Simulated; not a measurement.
# What PBEsol and r²SCAN cost for MnSi12C12

The system is a supercell of composition MnSi12C12 with a charge of +1 per cell. A run at the r²SCAN level (25 atoms, 1×1×1 shifted k mesh) took 21 s, on 4 threads of an AMD EPYC 7R13 (Zen 3). Every run below took under a minute.

Starting cell: 25 atoms, edges of 6.162, 6.162 and 9.242 Å, angles of 60°, 9.92 Å³ per atom. Relaxation of the atoms, computed with an electronic-structure code. Further output: populations. Settings: plane waves to 420 eV with PAW; a 1×1×1 shifted k mesh; spin-polarised; symmetry off. PBEsol took 22 s on one NVIDIA H100 GPU and 4 threads of an AMD EPYC 7R13 (Zen 3). Result: gap 1.06 eV.

Cell: 25 atoms, edges of 6.162, 6.162 and 9.242 Å, angles of 60°, 9.92 Å³ per atom. Its atoms' positions may differ from those above. Single point with forces, populations and analysis of states, run with an electronic-structure code. Settings: plane waves to 500 eV with PAW; a 1×1×1 shifted k mesh; spin-polarised; symmetry off. r²SCAN took 21 s on 4 threads of an AMD EPYC 7R13 (Zen 3). Result: gap 1.60 eV, largest force 0.289 eV/Å.

The r²SCAN run was launched with `dft run in.yaml --threads 4 --pin off --max-ram 61750MiB --runs-dir r --events-out ev --progress --plain`.

Times are wall-clock times, each measured once on a host shared with other jobs, which makes it rough. Other jobs may have used the GPU too. The program was a development build of December 2026, and later builds may differ in speed. With spin, its times can include a search for a lower state. Gaps lie between the cell's highest filled and lowest empty level on the k mesh. The 1×1×1 mesh is coarse, and a denser one would cost more. Some runs may not have reached the lowest state. Results belong to these settings; their convergence is not shown here.
